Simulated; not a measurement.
How long does r²SCAN take for YMn3?

The system is a crystal of composition YMn3. A run at the r²SCAN level (4 atoms, 8×8×8 k mesh) took 47 s, on 2 threads of an Arm Neoverse N1. Every run below took under a minute.

Cell: 4 atoms, space group Pm-3m, edges of 4.107 Å, angles of 90°, 17.32 Å³ per atom. Single points with forces, stress and populations, run with an electronic-structure code. Settings: an 8×8×8 k mesh; spin-polarised. Each run used 2 threads of an Arm Neoverse N1.

Method  Basis        Gap (eV)  Pressure (GPa)  Net moment (μB)  Wall time  Notes
PBE     PAW, 420 eV  none      0.0             9.86             17 s
r²SCAN  PAW, 500 eV  none      2.5             9.87             47 s       also fields on a grid

No cost ratio is given, since the runs differ in settings.

The r²SCAN run was launched with:
    dft run input.yaml --threads 2 --pin off --max-ram 2662MiB --backend cpu --events-out ev --progress --plain --runs-dir out

Each time is the wall time of a single run on a host shared with other jobs, which makes it rough. The program was a development build of December 2026, and later builds may differ in speed. With spin, its times can include a search for a lower state. The results hold for the settings shown, and need not be converged.
